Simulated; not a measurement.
# WNH2S2Cl: results and run times by method

WNH2S2Cl has 7 atoms, and is taken here with a charge of −1 and with spin multiplicity 2. A run at the PBE0/def2-TZVPD level (236 basis functions) needed 16 s, on 2 threads of an Arm Neoverse V2. Every run below took under five minutes.

Neighbour distances: W–Cl 2.28 Å, W–S 2.13 Å, W–N 1.91 Å, N–H 1.02 Å. Single point, computed with an electronic-structure code. Settings: def2-TZVPD (236 functions); unrestricted; no search from other starts; core potential. PBE0 took 16 s on 2 threads of an Arm Neoverse V2. Result: energy −1379.45540 hartree.

Another geometry was used too. Neighbour distances: W–Cl 2.26 Å, W–S 2.12 Å, W–N 1.91 Å, N–H 1.01 Å. Single point with forces, computed with an electronic-structure code. Settings: def2-SVPD (152 functions); unrestricted; core potential. ωB97M-V took 74 s on 4 threads of an Arm Neoverse V2. Result: energy −1379.28130 hartree.

The PBE0/def2-TZVPD run was launched with `dft run input.yaml --threads 2 --pin off --max-ram 5220MiB --events-out events.jsonl --progress --plain --runs-dir runs`.

Each time is the wall time of a single run on a shared host, where other jobs can slow it. The program was a development build of December 2026, and later builds may differ in speed. Unless noted, its times include a search for a lower state from other starts. Results belong to these settings; their convergence is not shown here.
